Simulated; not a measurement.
# How long does CCSD(T) take for CBrOSi?

CBrOSi (SMILES [Si]O[C]Br) has 4 atoms, and is taken here as neutral and with spin multiplicity 2. A run at the CCSD(T)/def2-SVP level (78 basis functions) needed 19 s, on 1 thread of an Intel Xeon 6975P-C (Granite Rapids).

Neighbour distances: C–Br 2.04 Å, Si–O 1.69 Å, C–O 1.27 Å. Single points, computed with an electronic-structure code. Settings: unrestricted. Each run used 1 thread of an Intel Xeon 6975P-C (Granite Rapids).

| Method | Basis | Energy (hartree) | Correlation energy (hartree) | Dipole (D) | Wall time | Notes |
| --- | --- | --- | --- | --- | --- | --- |
| PBE0 | def2-TZVPD (177 functions) | −2976.36137 | – | 4.00 | 14 s | also forces |
| MP2 | def2-TZVPP (152 functions) | −2974.72940 | −0.70631 | – | 31 s | 16 frozen orbitals |
| CCSD(T) | def2-SVP (78 functions) | −2974.09011 | −0.62672 | – | 19 s | 16 frozen orbitals |

No ratio to PBE0/def2-TZVPD is drawn for MP2/def2-TZVPP or CCSD(T)/def2-SVP, since the runs differ in settings. ⟨S²⟩ of the unrestricted determinant reaches 0.95, against 0.75 for a pure spin state.

Another geometry was used too. Neighbour distances: C–Br 1.94 Å, Si–O 1.58 Å, C–O 1.29 Å. Single point, run with an electronic-structure code. Settings: def2-SVP (78 functions); unrestricted; no search from other starts. r²SCAN-D4 took 2.0 s on 1 thread of an Intel Xeon 6975P-C (Granite Rapids). Result: energy −2976.26509 hartree.

The CCSD(T)/def2-SVP run was launched with `dft run input.yaml --threads 1 --pin off --max-ram 2610MiB --events-out events.jsonl --progress --plain --runs-dir runs`.

Times are wall-clock times, each measured once on a host shared with other jobs, which makes it rough. The program was a development build of December 2026, and later builds may differ in speed. Unless noted, its times include a search for a lower state from other starts. The results hold for the settings shown, and need not be converged.
